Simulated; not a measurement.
# What RPBE and LC-ωPBE cost for C4H11In

C4H11In (SMILES C[CH2][InH][CH2]C) has 16 atoms, and is taken here as neutral and with spin multiplicity 3, which need not be its ground state. A run at the LC-ωPBE/x2c-TZVPPall level (338 basis functions) took 97 s, on 4 threads of an Arm Neoverse V2. Every run below took under five minutes.

Neighbour distances: In–C 2.17 Å, C–C 1.52 Å, In–H 1.74 Å, C–H 1.09 to 1.10 Å. Single points, computed with an electronic-structure code. Hardware for each run: 4 threads of an Arm Neoverse V2.

| Method | Basis | Energy (hartree) | Dipole (D) | Wall time | Notes |
| --- | --- | --- | --- | --- | --- |
| RPBE | def2-mTZVP (145 functions) | −349.12400 | 3.80 | 20 s | restricted open-shell; density fitting; core potential; also forces |
| LC-ωPBE | x2c-TZVPPall (338 functions) | −6039.48929 | – | 97 s | unrestricted |

No ratio is drawn from the two times, since the runs differ in settings.

The LC-ωPBE/x2c-TZVPPall run was launched with `dft run in.yaml --threads 4 --pin off --events-out ev --progress --plain --max-ram 11315MiB`.

Times are wall-clock times, each measured once on a host shared with other jobs, which makes it rough. The times of the program are those of a development build of December 2026. Unless noted, its times include a search for a lower state from other starts. The results hold for the settings shown, and need not be converged.
